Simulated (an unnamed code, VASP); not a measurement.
The cost of calculations on MnNiF6

The system is a crystal of composition MnNiF6. A relaxation of cell and atoms at the r²SCAN level (8 atoms, 4×4×4 k mesh) needed 74 s in the unnamed code, on 1 thread of an Intel Xeon 6975P-C (Granite Rapids).

Starting cell: 8 atoms, space group R-3, edges of 5.346, 5.346 and 5.600 Å, angles of 118.5°, 118.5° and 60°, 14.46 Å³ per atom. Relaxation of cell and atoms, run with the unnamed code. Further output: fields on a grid. Settings: plane waves to 500 eV with PAW; a 4×4×4 k mesh; no spin polarisation. r²SCAN took 74 s on 1 thread of an Intel Xeon 6975P-C (Granite Rapids). Result: relaxed volume 10.43 Å³/atom, no gap.

Another cell: 8 atoms, space group R-3, edges of 5.024, 5.025 and 5.285 Å, angles of 118.4°, 118.4° and 60°, 12.07 Å³ per atom. Single point with forces and stress, computed with VASP 6.6.1. Settings: plane waves to 600 eV with PAW (F, Mn_pv, Ni); a 4×4×4 shifted k mesh; no spin polarisation; symmetry off; revPBE. Result: no gap, pressure 0.2 GPa, largest force 0.074 eV/Å.

A busy host probably lengthened the run of revPBE.

The r²SCAN run was launched with:
    dft run input.yaml --threads 1 --pin off --max-ram 2560MiB --backend cpu --events-out ev --progress --plain --runs-dir out

Times are wall-clock times, each measured once on a host shared with other jobs, which makes it rough. The times of the unnamed code are those of a development build of December 2026. Results belong to these settings; their convergence is not shown here.
